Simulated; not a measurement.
# What PBE and CCSD(T) cost for C2H5AlO

C2H5AlO has 9 atoms, and is taken here as neutral and with spin multiplicity 1. A run at the CCSD(T)/def2-TZVPP level (205 basis functions) took 45 s, on 2 threads of an Intel Xeon Platinum 8488C (Sapphire Rapids). Every run below took under a minute.

Neighbour distances include: Al–O 1.96 Å, Al–C 1.80 to 1.93 Å, C–O 1.51 Å, O–H 0.96 Å. Single points, computed with an electronic-structure code. Settings: def2-TZVPP (205 functions). Each run used 2 threads of an Intel Xeon Platinum 8488C (Sapphire Rapids).

| Method | Energy (hartree) | Correlation energy (hartree) | HOMO–LUMO gap (eV) | Wall time | Notes |
| --- | --- | --- | --- | --- | --- |
| PBE-D4 | −396.53013 | – | – | 1.8 s |  |
| r²SCAN-D4 | −396.73621 | – | – | 3.5 s |  |
| B3LYP-D4 | −396.88520 | – | – | 2.2 s |  |
| PBE0-D4 | −396.55722 | – | 3.87 | 2.3 s |  |
| ωB97M-V | −396.76579 | – | – | 6.5 s |  |
| CCSD(T) | −396.10822 | −0.72055 | – | 45 s | 8 frozen orbitals |

With matching settings and hardware, r²SCAN-D4 took about 1.9 times as long as PBE-D4, ωB97M-V about 3.6 times and CCSD(T) about 25 times.

The CCSD(T) run was launched with `dft run in.yaml --threads 2 --pin off --events-out ev --progress --plain --max-ram 4352MiB`.

Each time is the wall time of a single run on a host shared with other jobs, which makes it rough. The times of the program are those of a development build of December 2026. Unless noted, its times include a search for a lower state from other starts. The results hold for the settings shown, and need not be converged.
